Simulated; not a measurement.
# Timings for CHLiO: r²SCAN, CCSD(T) and more

CHLiO (SMILES [Li-]1[CH+][O]1) has 4 atoms, and is taken here as neutral and with spin multiplicity 1. A run at the CCSD(T)/def2-TZVPP level (95 basis functions) took 2.5 s, on 1 thread of an Intel Xeon Platinum 8375C (Ice Lake). Every run below took under ten seconds.

Neighbour distances: C–O 1.26 Å, Li–O 1.79 Å, Li–C 1.88 Å, C–H 1.13 Å. Single points, computed with an electronic-structure code. Hardware for each run: 1 thread of an Intel Xeon Platinum 8375C (Ice Lake).
- PBE0 (def2-TZVPD, 103 functions; also forces): 1.6 s; energy −121.31512 hartree, HOMO–LUMO gap 4.04 eV, dipole 4.17 D
- CCSD(T) (def2-TZVPP, 95 functions; 2 frozen orbitals): 2.5 s; energy −121.23529 hartree, correlation energy −0.45798 hartree

No cost ratio is given, since the runs differ in settings.

Another geometry was used too. Neighbour distances: C–O 1.27 Å, Li–O 1.80 Å, Li–C 1.86 Å, C–H 1.13 Å. Single point, run with an electronic-structure code. Settings: def2-SVP (42 functions); no search from other starts. r²SCAN-D4 took 0.71 s on 1 thread of an Intel Xeon Platinum 8375C (Ice Lake). Result: energy −121.25482 hartree.

The CCSD(T)/def2-TZVPP run was launched with `dft run input.yaml --threads 1 --pin off --max-ram 2610MiB --events-out events.jsonl --progress --plain --runs-dir runs`.

Each time is the wall time of a single run on a shared host, where other jobs can slow it. The times of the program are those of a development build of December 2026. Unless noted, its times include a search for a lower state from other starts. The results hold for the settings shown, and need not be converged.
